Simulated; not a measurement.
# The cost of calculations on CH3BO2S

CH3BO2S (SMILES OB1OCS1) has 8 atoms, and is taken here as neutral and with spin multiplicity 1. A run at the CCSD(T)/def2-TZVPP level (208 basis functions) took 88 s, on 2 threads of an Arm Neoverse V2.

Neighbour distances include: C–S 1.84 Å, B–S 1.83 Å, C–O 1.42 Å, B–O 1.34 to 1.37 Å. Single points, run with an electronic-structure code. Each one ran with 2 threads of an Arm Neoverse V2.

| Method | Basis | Energy (hartree) | Correlation energy (hartree) | HOMO–LUMO gap (eV) | Dipole (D) | Wall time | Notes |
| --- | --- | --- | --- | --- | --- | --- | --- |
| BLYP-D4 | def2-TZVPP (208 functions) | −613.56688 | – | 5.11 | – | 2.1 s |  |
| revPBE-D4 | def2-TZVPP (208 functions) | −613.48802 | – | 5.23 | – | 2.1 s |  |
| B97M-V | def2-TZVPP (208 functions) | −613.47479 | – | 5.82 | – | 9.5 s |  |
| r²SCAN-D4 | def2-TZVPP (208 functions) | −613.47150 | – | 5.76 | 1.08 | 5.5 s | also forces |
| BHLYP-D4 | def2-TZVPP (208 functions) | −613.50244 | – | 9.46 | – | 3.0 s |  |
| HSE06-D4 | def2-TZVPP (208 functions) | −613.21786 | – | 6.65 | – | 3.1 s |  |
| PBE0-D4 | def2-TZVPP (208 functions) | −613.23584 | – | 7.44 | – | 2.9 s |  |
| B2PLYP | def2-TZVPP (208 functions) | −613.32719 | – | – | – | 5.5 s | 9 frozen orbitals |
| MP2 | def2-QZVPP (388 functions) | −612.75562 | −0.97117 | – | – | 20 s | 9 frozen orbitals |
| RPA@PBE | def2-TZVPP (208 functions) | −613.12190 | −1.41630 | – | – | 5.5 s | 9 frozen orbitals |
| CCSD(T) | def2-TZVPP (208 functions) | −612.72859 | −0.96519 | – | – | 88 s | 9 frozen orbitals |

With matching settings and hardware, B2PLYP/def2-TZVPP took about 2.6 times as long as BLYP-D4/def2-TZVPP, RPA@PBE/def2-TZVPP about 2.6 times and CCSD(T)/def2-TZVPP about 42 times. No ratio to BLYP-D4/def2-TZVPP is drawn for r²SCAN-D4/def2-TZVPP or MP2/def2-QZVPP, since the runs differ in settings.

The CCSD(T)/def2-TZVPP run was launched with `dft run in.yaml --threads 2 --pin off --events-out ev --progress --plain --max-ram 4352MiB`.

Each time is the wall time of a single run on a shared host, where other jobs can slow it. The program was a development build of December 2026, and later builds may differ in speed. Unless noted, its times include a search for a lower state from other starts. The results hold for the settings shown, and need not be converged.
